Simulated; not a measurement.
How long does r²SCAN take for Ag2CuO2?

The system is a crystal of composition Ag2CuO2. A run at the r²SCAN level (5 atoms, 14×14×14 k mesh) needed 41 s, on 1 thread of an AMD EPYC 9R45 (Zen 5). Every run below took under a minute.

Cell: 5 atoms, space group Immm, edges of 5.709 Å, angles of 150.1°, 133.3° and 56.4°, 13.40 Å³ per atom. Single points with forces and stress, computed with an electronic-structure code. Settings: a 14×14×14 k mesh; no spin polarisation.

Method  Basis        Gap (eV)  Pressure (GPa)  Largest force (eV/Å)  Wall time  Hardware
PBE     PAW, 420 eV  none      0.4             0.143                 14 s       1 thread, AMD EPYC 9R45 (Zen 5)
PBEsol  PAW, 420 eV  none      −6.6            0.302                 44 s       1 thread, AMD EPYC 7B13 (Zen 3)
r²SCAN  PAW, 500 eV  none      −4.3            0.302                 41 s       1 thread, AMD EPYC 9R45 (Zen 5)

No ratio to PBE is drawn for r²SCAN, since the runs differ in settings.

The r²SCAN run was launched with:
    dft run input.yaml --threads 1 --pin off --max-ram 2560MiB --backend cpu --events-out ev --progress --plain --runs-dir out

Each time is the wall time of a single run on a host shared with other jobs, which makes it rough. The program was a development build of December 2026, and later builds may differ in speed. Results belong to these settings; their convergence is not shown here.
